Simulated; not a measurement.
# How long does RPA@PBE take for Nb4?

Nb4 has 4 atoms, and is taken here with a charge of +1 and with spin multiplicity 2. A run at the RPA@PBE/def2-TZVP level (160 basis functions) needed 15 s, on 4 threads of an Arm Neoverse V1, building on an earlier run.

Neighbour distances: Nb–Nb 2.49 to 2.61 Å. Single points, run with an electronic-structure code. Settings: unrestricted; no search from other starts. Each run used 4 threads of an Arm Neoverse V1.

| Method | Basis | Energy (hartree) | Correlation energy (hartree) | Wall time | Notes |
| --- | --- | --- | --- | --- | --- |
| PBE-D4 | def2-TZVP (160 functions) | −227.71355 | – | 17 s | core potential; started from an earlier run |
| B97M-V | def2-TZVP (160 functions) | −227.57312 | – | 86 s | core potential; started from an earlier run |
| r²SCAN-D4 | def2-TZVP (160 functions) | −227.67918 | – | 46 s | core potential; started from an earlier run |
| B3LYP-D4 | STO-3G (108 functions) | −14870.74987 | – | 32 s |  |
| PBE0-D4 | def2-TZVP (160 functions) | −227.49960 | – | 21 s | core potential; started from an earlier run |
| r²SCANh-D4 | def2-TZVP (160 functions) | −227.58501 | – | 49 s | core potential; started from an earlier run |
| B2PLYP | STO-3G (108 functions) | −14869.27212 | – | 2.3 min | 56 frozen orbitals; also forces |
| MP2 | def2-TZVP (160 functions) | −226.43017 | −1.36277 | 18 s | no frozen orbitals; core potential; started from an earlier run |
| RPA@PBE | def2-TZVP (160 functions) | −227.09139 | −2.26799 | 15 s | no frozen orbitals; core potential; started from an earlier run |

No ratio to PBE-D4/def2-TZVP is drawn for the higher levels, because of different settings or a start from an earlier run. ⟨S²⟩ of the unrestricted determinant reaches 6.12, against 0.75 for a pure spin state.

The RPA@PBE/def2-TZVP run was launched with `dft run in.yaml --threads 4 --pin off --events-out ev --progress --plain --max-ram 3916MiB`.

Times are wall-clock times, each measured once on a shared host, where other jobs can slow it. The times of the program are those of a development build of December 2026. The results hold for the settings shown, and need not be converged.
